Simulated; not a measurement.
# CHNaSb at 2 levels of theory: results, times and hardware

CHNaSb (SMILES [CH]=[Sb][Na]) has 4 atoms, and is taken here as neutral and with spin multiplicity 2. A run at the r²SCAN-D4/def2-SVP level (60 basis functions) needed 5.1 s, on 1 thread of an Arm Neoverse V1. Every run below took under ten seconds.

Neighbour distances: Na–Sb 3.01 Å, C–Sb 1.90 Å, C–H 1.08 Å. Single points, computed with an electronic-structure code. Settings: unrestricted. Each one ran with 1 thread of an Arm Neoverse V1.
- r²SCAN-D4 (def2-SVP, 60 functions; no search from other starts; core potential): 5.1 s; energy −441.10019 hartree
- HF (STO-3G, 42 functions): 1.4 s; energy −6449.10207 hartree

No ratio is drawn from the two times, since the runs differ in settings. ⟨S²⟩ of the unrestricted determinant reaches 1.48, against 0.75 for a pure spin state.

The r²SCAN-D4/def2-SVP run was launched with `dft run input.yaml --threads 1 --pin off --max-ram 2610MiB --events-out events.jsonl --progress --plain --runs-dir runs`.

Each time is the wall time of a single run on a shared host, where other jobs can slow it. The program was a development build of December 2026, and later builds may differ in speed. Unless noted, its times include a search for a lower state from other starts. Results belong to these settings; their convergence is not shown here.
